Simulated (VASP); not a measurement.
# Timings for SnH2: PBE and r²SCAN

The system is a periodic cell of composition SnH2. A run at the r²SCAN level (24 atoms, 2×2×2 k mesh) needed 15 min in VASP, with 1 MPI rank on an Intel Xeon.

Cell: 24 atoms, space group P1, edges of 7.508 Å, angles of 60°, 12.47 Å³ per atom. Single point with forces, stress and fields on a grid, computed with VASP 6.6.1. Settings: plane waves to 520 eV with PAW (H, Sn_d); a 2×2×2 k mesh; no spin polarisation. PBE took 6.0 min with 1 MPI rank on an Intel Xeon. Result: no gap, pressure 1.0 GPa, largest force 0.345 eV/Å.

Cell: 24 atoms, space group P1, edges of 7.508 Å, angles of 60°, 12.47 Å³ per atom. Its atoms' positions may differ from those above. Single point with forces and stress, run with VASP 6.6.1. Settings: plane waves to 520 eV with PAW (H, Sn_d); a 2×2×2 k mesh; no spin polarisation. r²SCAN took 15 min with 1 MPI rank on an Intel Xeon. Result: no gap, pressure 2.7 GPa, largest force 1.460 eV/Å.

The forces show that the atoms are well away from equilibrium. The time of r²SCAN includes a first step with PBE, which took 5.6 min.

Each step of the r²SCAN run was launched with `mpirun -np 1 vasp_std > vasp.out`.

Each time is the wall time of a single run on a host shared with other jobs, which makes it rough. The 2×2×2 mesh is coarse, and a denser one would cost more. Results belong to these settings; their convergence is not shown here.
